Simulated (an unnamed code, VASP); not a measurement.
# WSe2: results and run times by method

The system is a crystal of composition WSe2. A run at the G₀W₀@PBE level (6 atoms, 6×6×2 k mesh) took 6.4 min in the unnamed code, on 4 threads of an Intel Xeon Platinum 8259CL (Cascade Lake).

Cell: 6 atoms, space group P6_3/mmc, edges of 3.300, 3.300 and 13.149 Å, angles of 90°, 90° and 120°, 20.66 Å³ per atom. Single points, run with the unnamed code. Settings: no spin polarisation.

| Method | Basis | k mesh | Gap (eV) | Pressure (GPa) | Largest force (eV/Å) | Wall time | Hardware | Notes |
| --- | --- | --- | --- | --- | --- | --- | --- | --- |
| PBE | PAW, 420 eV | 12×12×2 | 1.04 | 3.4 | 0.277 | 6.8 s | 4 threads, Intel Xeon Platinum 8259CL (Cascade Lake) | also forces, stress, bands on a path and fields on a grid |
| r²SCAN | PAW, 500 eV | 12×12×2 | 1.16 | 1.3 | 0.037 | 9.1 s | 4 threads, Intel Xeon Platinum 8259CL (Cascade Lake) | also forces, stress and bands on a path |
| HSE06 | PAW, 420 eV | 6×6×2 | 1.53 | −0.9 | 0.244 | 2.8 min | 4 threads, Intel Xeon Platinum 8259CL (Cascade Lake) | also forces, stress and bands on a path |
| HSE06 | PAW, 420 eV | 6×6×2 | 1.53 | −0.9 | 0.244 | 64 s | 1 × NVIDIA H100 + 2 threads, AMD EPYC 7R13 (Zen 3) | also forces, stress and bands on a path |
| PBE0 | PAW, 420 eV | 6×6×2 | 2.18 | −0.9 | 0.227 | 2.9 min | 4 threads, Intel Xeon Platinum 8259CL (Cascade Lake) | also forces, stress and bands on a path |
| G₀W₀@PBE | PAW, 420 eV | 6×6×2 | 1.34 | – | – | 6.4 min | 4 threads, Intel Xeon Platinum 8259CL (Cascade Lake) | 370 empty bands; screening to 120 eV; contour deformation |

No ratio to PBE is drawn for the higher levels, since the runs differ in hardware or settings. The 1.34 eV of G₀W₀@PBE is a quasiparticle gap; its starting point has 1.04 eV.

Starting cell: 6 atoms, space group P6_3/mmc, edges of 3.320, 3.320 and 13.737 Å, angles of 90°, 90° and 120°, 21.85 Å³ per atom. Relaxations of cell and atoms, run with VASP 6.6.1. Settings: no spin polarisation.

| Method | Basis | k mesh | Relaxed volume (Å³/atom) | Gap (eV) |
| --- | --- | --- | --- | --- |
| PBE | PAW (Se, W_sv), 500 eV | 9×9×2 | 23.92 | 1.52 |
| r²SCAN | PAW (Se, W_sv), 600 eV | 12×12×2 | 21.83 | 1.35 |

The G₀W₀@PBE run was launched with `dft run input.yaml --threads 4 --pin off --max-ram 9216MiB --backend cpu --events-out ev --progress --plain --runs-dir out`.

Each time is the wall time of a single run on a host shared with other jobs, which makes it rough. Other jobs may have used the GPU too. The unnamed code was a development build of December 2026, and later builds may differ in speed. Gaps are read on the k mesh, which can miss the band edges. Results belong to these settings; their convergence is not shown here.
